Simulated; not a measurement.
What HF and r²SCAN cost for C5H9BOSi

C5H9BOSi (SMILES BC1=C[SiH2]C=C1OC) has 17 atoms, and is taken here as neutral and with spin multiplicity 1. A run at the r²SCAN-D4/def2-SVP level (161 basis functions) took 9.3 s, on 2 threads of an Intel Xeon at 2.5 GHz (Skylake/Cascade Lake). Every run below took under ten seconds.

Neighbour distances include: Si–C 1.87 to 1.89 Å, C–O 1.35 to 1.41 Å, C–C 1.35 to 1.49 Å, B–C 1.54 Å. Single points, run with an electronic-structure code. Each run used 2 threads of an Intel Xeon at 2.5 GHz (Skylake/Cascade Lake).

Method     Basis                     Energy (hartree)  HOMO–LUMO gap (eV)  Wall time  Notes
r²SCAN-D4  def2-SVP (161 functions)  −584.93561        2.57                9.3 s      no search from other starts
HF         STO-3G (53 functions)     −576.03664        –                   1.4 s

No cost ratio is given, since the runs differ in settings.

The r²SCAN-D4/def2-SVP run was launched with:
    dft run input.yaml --threads 2 --pin off --max-ram 5220MiB --events-out events.jsonl --progress --plain --runs-dir runs

Times are wall-clock times, each measured once on a host shared with other jobs, which makes it rough. The times of the program are those of a development build of December 2026. Unless noted, its times include a search for a lower state from other starts. The results hold for the settings shown, and need not be converged.
